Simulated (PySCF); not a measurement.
# How long does PBE0 take for C6H11N?

C6H11N (SMILES CC(C)=NC1CC1) has 18 atoms, and is taken here as neutral and with spin multiplicity 1. A TDDFT calculation at the PBE0/def2-SVPD level (228 basis functions) took 45 s in PySCF, on 1 thread of an Arm Neoverse V2. Every run below took under a minute.

Neighbour distances: C–N 1.26 to 1.40 Å, C–C 1.49 to 1.51 Å, C–H 1.08 to 1.09 Å. TDDFT calculation with polarisability and fields on a grid, computed with PySCF 2.14.0 (with in-house routines). Settings: def2-SVPD (228 functions); density fitting. PBE0 (6 singlets and 2 triplets) took 45 s on 1 thread of an Arm Neoverse V2. Result: lowest singlet excitation 5.22 eV, HOMO–LUMO gap 7.11 eV.

Neighbour distances: C–N 1.26 to 1.40 Å, C–C 1.49 to 1.51 Å, C–H 1.08 to 1.09 Å. NMR calculation with field gradients and a triplet excitation, run with PySCF 2.14.0 (with in-house routines). Settings: pcSseg-1 (174 functions); density fitting. KT2 took 36 s on 1 thread of an Intel Xeon Platinum 8488C (Sapphire Rapids). Result: mean C shielding 141.6 ppm, mean H shielding 29.99 ppm, HOMO–LUMO gap 4.89 eV.

Times are wall-clock times, each measured once on a host shared with other jobs, which makes it rough. The results hold for the settings shown, and need not be converged.
